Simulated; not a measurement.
# How long does CCSD(T) take for C3H5BF2O?

C3H5BF2O (SMILES CC(=O)CB(F)F) has 12 atoms, and is taken here as neutral and with spin multiplicity 1. A run at the CCSD(T)/def2-SVP level (123 basis functions) needed 29 s, on 2 threads of an Intel Xeon at 2.7 GHz. Every run below took under a minute.

Neighbour distances include: C–O 1.21 Å, B–F 1.32 to 1.33 Å, C–C 1.52 to 1.53 Å, B–C 1.57 Å. Single points, run with an electronic-structure code. Each run used 2 threads of an Intel Xeon at 2.7 GHz.

| Method | Basis | Energy (hartree) | Correlation energy (hartree) | Wall time | Notes |
| --- | --- | --- | --- | --- | --- |
| MP2 | def2-TZVPP (287 functions) | −416.57088 | −1.31245 | 13 s | 7 frozen orbitals |
| CCSD(T) | def2-SVP (123 functions) | −415.86308 | −1.10416 | 29 s | 7 frozen orbitals |

No cost ratio is given, since the runs differ in settings.

Another geometry was used too. Neighbour distances include: C–O 1.20 Å, B–F 1.31 to 1.32 Å, C–C 1.50 to 1.53 Å, B–C 1.58 Å. Single point, run with an electronic-structure code. Settings: def2-SVP (123 functions); no search from other starts. r²SCAN-D4 took 2.3 s on 2 threads of an Intel Xeon at 2.7 GHz. Result: energy −416.69724 hartree.

The CCSD(T)/def2-SVP run was launched with `dft run input.yaml --threads 2 --pin off --max-ram 4350MiB --events-out events.jsonl --progress --plain --runs-dir runs`.

Each time is the wall time of a single run on a host shared with other jobs, which makes it rough. The program was a development build of December 2026, and later builds may differ in speed. Unless noted, its times include a search for a lower state from other starts. The results hold for the settings shown, and need not be converged.
